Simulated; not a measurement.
# AgBF3: results and run times by method

AgBF3 (SMILES FB(F)F.[Ag+]) has 5 atoms, and is taken here with a charge of +1 and with spin multiplicity 1. A run at the CCSD(T)/def2-TZVPPD level (213 basis functions) finished in 2.8 min, on 4 threads of an Arm Neoverse V2. Every run below took under five minutes.

Neighbour distances: B–F 1.28 to 1.33 Å. No bond of normal length joins Ag and BF3, which come within 2.60 Å. Single points, run with an electronic-structure code. Settings: core potential. Each one ran with 4 threads of an Arm Neoverse V2.

| Method | Basis | Energy (hartree) | Correlation energy (hartree) | Wall time | Notes |
| --- | --- | --- | --- | --- | --- |
| BLYP-D4 | def2-TZVPPD (213 functions) | −471.35461 | – | 2.0 s |  |
| PBE-D4 | def2-TZVPPD (213 functions) | −471.09759 | – | 1.4 s |  |
| B97M-V | def2-TZVPPD (213 functions) | −471.30850 | – | 6.0 s |  |
| r²SCAN-D4 | def2-TZVPPD (213 functions) | −471.32298 | – | 2.6 s |  |
| B3LYP-D4 | def2-TZVPPD (213 functions) | −471.47367 | – | 2.0 s |  |
| HSE06-D4 | def2-TZVPPD (213 functions) | −471.07924 | – | 1.9 s |  |
| ωB97M-V | def2-TZVPPD (213 functions) | −471.28308 | – | 6.0 s |  |
| B2PLYP | def2-TZVPPD (213 functions) | −471.15990 | – | 4.0 s | 4 frozen orbitals |
| MP2 | def2-QZVPPD (349 functions) | −470.86369 | −1.61378 | 9.5 s | 4 frozen orbitals |
| CCSD(T) | def2-TZVPPD (213 functions) | −470.71291 | −1.47835 | 2.8 min | 4 frozen orbitals |

On like hardware and at like settings, ωB97M-V/def2-TZVPPD took about 4.3 times as long as PBE-D4/def2-TZVPPD, B2PLYP/def2-TZVPPD about 2.8 times and CCSD(T)/def2-TZVPPD about 120 times. No ratio to PBE-D4/def2-TZVPPD is drawn for MP2/def2-QZVPPD, since the runs differ in settings.

The CCSD(T)/def2-TZVPPD run was launched with `dft run in.yaml --threads 4 --pin off --events-out ev --progress --plain --max-ram 9574MiB`.

Each time is the wall time of a single run on a host shared with other jobs, which makes it rough. The program was a development build of December 2026, and later builds may differ in speed. Unless noted, its times include a search for a lower state from other starts. The results hold for the settings shown, and need not be converged.
